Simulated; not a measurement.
# How long does r²SCAN take for CH4AlBO?

CH4AlBO has 8 atoms, and is taken here as neutral and with spin multiplicity 1. A run at the r²SCAN-D4/def2-SVP level (80 basis functions) needed 1.8 s, on 1 thread of an AMD EPYC 7R43 (Zen 3).

Neighbour distances: Al–C 2.01 Å, B–O 1.19 Å, C–H 1.10 Å, B–H 1.15 Å. No bond of normal length joins CH3Al and BHO, which come within 2.82 Å. Single points, computed with an electronic-structure code. Hardware for each run: 1 thread of an AMD EPYC 7R43 (Zen 3).
- r²SCAN-D4 (def2-SVP, 80 functions; no search from other starts): 1.8 s; energy −382.71052 hartree
- HF (STO-3G, 28 functions): 0.18 s; energy −376.93708 hartree

No ratio is drawn from the two times, since the runs differ in settings.

The r²SCAN-D4/def2-SVP run was launched with `dft run input.yaml --threads 1 --pin off --max-ram 2610MiB --events-out events.jsonl --progress --plain --runs-dir runs`.

Each time is the wall time of a single run on a shared host, where other jobs can slow it. The program was a development build of December 2026, and later builds may differ in speed. Unless noted, its times include a search for a lower state from other starts. The results hold for the settings shown, and need not be converged.
